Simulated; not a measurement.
Timings for C6H16CoN6S2: PBE, CCSD(T) and more

C6H16CoN6S2 has 31 atoms, and is taken here with a charge of +1 and with spin multiplicity 1. A run at the CCSD(T)/def2-SVP level (315 basis functions) took 32 s, on one NVIDIA H100 GPU and 2 threads of an AMD EPYC 7R13 (Zen 3), building on an earlier run. Every run below took under a minute.

Neighbour distances include: Co–N 1.90 to 2.04 Å, C–S 1.59 Å, C–N 1.22 to 1.49 Å, C–C 1.52 Å. Single points, computed with an electronic-structure code. Settings: no search from other starts; started from an earlier run. Each run used one NVIDIA H100 GPU and 2 threads of an AMD EPYC 7R13 (Zen 3).

Method     Basis                      Energy (hartree)  Correlation energy (hartree)  HOMO–LUMO gap (eV)  Wall time  Notes
PBE-D4     def2-TZVP (587 functions)  −2744.89577       –                             1.55                4.6 s      density fitting; also forces
r²SCAN-D4  def2-TZVP (587 functions)  −2745.75154       –                             1.86                4.0 s      density fitting
HSE06-D4   def2-TZVP (587 functions)  −2744.89097       –                             2.79                3.3 s      density fitting
PBE0-D4    def2-TZVP (587 functions)  −2744.94295       –                             3.54                5.0 s      density fitting; also forces
ωB97M-V    def2-TZVP (587 functions)  −2745.74311       –                             7.53                6.5 s      density fitting
B2PLYP     def2-TZVP (587 functions)  −2745.14837       –                             –                   4.0 s      27 frozen orbitals; density fitting
MP2        def2-TZVP (587 functions)  −2742.85581       −3.15312                      –                   5.5 s      27 frozen orbitals
RPA@PBE    def2-TZVP (587 functions)  −2744.39649       −5.02130                      –                   8.0 s      27 frozen orbitals
CCSD(T)    def2-SVP (315 functions)   −2741.37185       −2.75374                      –                   32 s       27 frozen orbitals

No ratio to PBE-D4/def2-TZVP is drawn for the higher levels, because of different settings or a start from an earlier run.

The CCSD(T)/def2-SVP run was launched with:
    dft run in.yaml --threads 2 --pin off --events-out ev --progress --plain --max-ram 31744MiB --backend cuda --devices 0, --max-vram 18GiB

Each time is the wall time of a single run on a shared host, where other jobs can slow it. Other jobs may have used the GPU too. The times of the program are those of a development build of December 2026. The results hold for the settings shown, and need not be converged.
